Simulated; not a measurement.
# NaBH2Se at 2 levels of theory: results, times and hardware

NaBH2Se has 5 atoms, and is taken here as neutral and with spin multiplicity 1. A geometry optimisation at the PBE0-D4/def2-TZVP level (123 basis functions) took 59 s, on 2 threads of an Arm Neoverse V2. Every run below took under a minute.

Neighbour distances at the start include: Na–Se 3.11 Å, B–Se 1.93 Å, Na–B 2.94 Å, Se–H 1.52 Å. Geometry optimisation, run with an electronic-structure code. Settings: def2-TZVP (123 functions). PBE0-D4 took 59 s on 2 threads of an Arm Neoverse V2. Result: energy −2589.45447 hartree, dipole 6.72 D.

Neighbour distances at the start include: Na–Se 2.62 Å, B–Se 1.89 Å, Na–B 2.69 Å, Se–H 1.51 Å. Geometry optimisation, run with an electronic-structure code. Settings: def2-SVP (71 functions). PBE-D4 took 17 s on 2 threads of an Arm Neoverse V2. Result: energy −2588.92961 hartree, dipole 5.47 D.

The PBE0-D4/def2-TZVP run was launched with `dft run in.yaml --threads 2 --pin off --events-out ev --progress --plain --max-ram 4352MiB`.

Each time is the wall time of a single run on a shared host, where other jobs can slow it. The times of the program are those of a development build of December 2026. Unless noted, its times include a search for a lower state from other starts. The results hold for the settings shown, and need not be converged.
